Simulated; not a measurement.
# The cost of calculations on MgB47N48

The system is a supercell of composition MgB47N48 with a charge of −1 per cell. A run at the HSE06 level (96 atoms, 1×1×1 shifted k mesh) finished in 12 s, on one NVIDIA GB200 GPU and 8 threads of an Arm Neoverse V2.

Cell: 96 atoms, edges of 7.623, 8.802 and 8.407 Å, angles of 90°, 5.88 Å³ per atom. Single point with forces, populations and analysis of states, computed with an electronic-structure code. Settings: plane waves to 420 eV with PAW; a 1×1×1 shifted k mesh; no spin polarisation; symmetry off. HSE06 took 12 s on one NVIDIA GB200 GPU and 8 threads of an Arm Neoverse V2. Result: gap 7.39 eV, largest force 0.116 eV/Å.

Starting cell: 96 atoms, edges of 7.623, 8.802 and 8.407 Å, angles of 90°, 5.88 Å³ per atom. Its atoms' positions may differ from those above. Relaxation of the atoms, run with an electronic-structure code. Further output: populations. Settings: plane waves to 420 eV with PAW; a 1×1×1 shifted k mesh; no spin polarisation; symmetry off. PBEsol took 5.2 s on one NVIDIA GB200 GPU and 8 threads of an Arm Neoverse V2. Result: gap 5.69 eV.

The HSE06 run was launched with `dft run in.yaml --threads 8 --pin off --max-ram 118750MiB --runs-dir r --events-out ev --progress --plain --backend cuda --devices 0, --max-vram 170GiB`.

Times are wall-clock times, each measured once on a host shared with other jobs, which makes it rough. Other jobs may have used the GPU too. The times of the program are those of a development build of December 2026. Gaps lie between the cell's highest filled and lowest empty level on the k mesh. The 1×1×1 mesh is coarse, and a denser one would cost more. Results belong to these settings; their convergence is not shown here.
